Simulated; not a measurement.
SnH4Se2 at 2 levels of theory: results, times and hardware

SnH4Se2 (SMILES [SeH][SnH2][SeH]) has 7 atoms, and is taken here as neutral and with spin multiplicity 3, which need not be its ground state. A run at the PBE0-D4/x2c-TZVPPall level (212 basis functions) took 13 s, on 4 threads of an Arm Neoverse V2. Every run below took under a minute.

Neighbour distances: Sn–Se 2.53 Å, Sn–H 1.70 Å, Se–H 1.47 Å. Single point, run with an electronic-structure code. Settings: x2c-TZVPPall (212 functions); unrestricted. PBE0-D4 took 13 s on 4 threads of an Arm Neoverse V2. Result: energy −11037.82661 hartree.

Another geometry was used too. Neighbour distances: Sn–Se 2.53 Å, Sn–H 1.70 to 1.72 Å, Se–H 1.44 Å. Single point, run with an electronic-structure code. Settings: def2-SVP (110 functions); unrestricted; no search from other starts; core potential. r²SCAN-D4 took 6.3 s on 2 threads of an Arm Neoverse V1. Result: energy −5019.18506 hartree.

The PBE0-D4/x2c-TZVPPall run was launched with:
    dft run in.yaml --threads 4 --pin off --events-out ev --progress --plain --max-ram 10444MiB

Times are wall-clock times, each measured once on a host shared with other jobs, which makes it rough. The program was a development build of December 2026, and later builds may differ in speed. Unless noted, its times include a search for a lower state from other starts. Results belong to these settings; their convergence is not shown here.
